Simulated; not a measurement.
# How long does CCSDT(Q) take for BGeH4?

BGeH4 has 6 atoms, and is taken here with a charge of +1 and with spin multiplicity 1. A run at the CCSDT(Q)/cc-pVDZ level (61 basis functions) finished in 11 s, on 1 thread of an Arm Neoverse V1.

Neighbour distances: B–Ge 2.04 Å, Ge–H 1.54 Å, B–H 1.19 Å. Single points, computed with an electronic-structure code. Each run used 1 thread of an Arm Neoverse V1.

| Method | Basis | Energy (hartree) | Correlation energy (hartree) | HOMO–LUMO gap (eV) | Wall time | Notes |
| --- | --- | --- | --- | --- | --- | --- |
| PBE | cc-pVDZ (61 functions) | −2103.43137 | – | 2.77 | 0.96 s |  |
| r²SCAN | cc-pVDZ (61 functions) | −2103.76669 | – | – | 2.9 s | also forces |
| HF | cc-pVDZ (61 functions) | −2101.96300 | – | 11.39 | 0.63 s |  |
| B3LYP | cc-pVDZ (61 functions) | −2103.85598 | – | – | 1.5 s |  |
| CAM-B3LYP | cc-pVDZ (61 functions) | −2103.89492 | – | – | 1.8 s |  |
| HSE06 | cc-pVDZ (61 functions) | −2103.49547 | – | – | 1.8 s |  |
| B2PLYP | cc-pVDZ (61 functions) | −2103.34513 | – | – | 2.3 s | 15 frozen orbitals |
| MP2 | def2-SVP (66 functions) | −2102.04016 | −0.33211 | – | 0.63 s | no frozen orbitals |
| RPA@PBE | cc-pVDZ (61 functions) | −2102.26987 | −0.34420 | – | 2.4 s | 15 frozen orbitals |
| MRCISD+Q(8,8) | cc-pVDZ (61 functions) | −2102.16171 | – | – | 11 s | frozen core |
| SC-NEVPT2(8,8) | cc-pVDZ (61 functions) | −2102.11645 | – | – | 9.5 s | frozen core |
| CCSD(T) | cc-pVDZ (61 functions) | −2102.16088 | −0.19792 | – | 0.75 s | 15 frozen orbitals; density fitting |
| BCCD(T) | cc-pVDZ (61 functions) | −2102.16101 | −0.19801 | – | 1.3 s | 15 frozen orbitals |
| CCSDT(Q) | cc-pVDZ (61 functions) | −2102.16239 | −0.19939 | – | 11 s | 15 frozen orbitals |

With matching settings and hardware, SC-NEVPT2(8,8)/cc-pVDZ took about 6.3 times as long as B3LYP/cc-pVDZ, BCCD(T)/cc-pVDZ about 0.83 times and CCSDT(Q)/cc-pVDZ about 7.3 times. A ratio under one can come from fewer iterations or a quieter host. No ratio to B3LYP/cc-pVDZ is drawn for MP2/def2-SVP or CCSD(T)/cc-pVDZ, since the runs differ in settings.

The CCSDT(Q)/cc-pVDZ run was launched with `dft run in.yaml --threads 1 --pin off --events-out ev --progress --plain --max-ram 2393MiB`.

Times are wall-clock times, each measured once on a shared host, where other jobs can slow it. The times of the program are those of a development build of December 2026. Unless noted, its times include a search for a lower state from other starts. The results hold for the settings shown, and need not be converged.
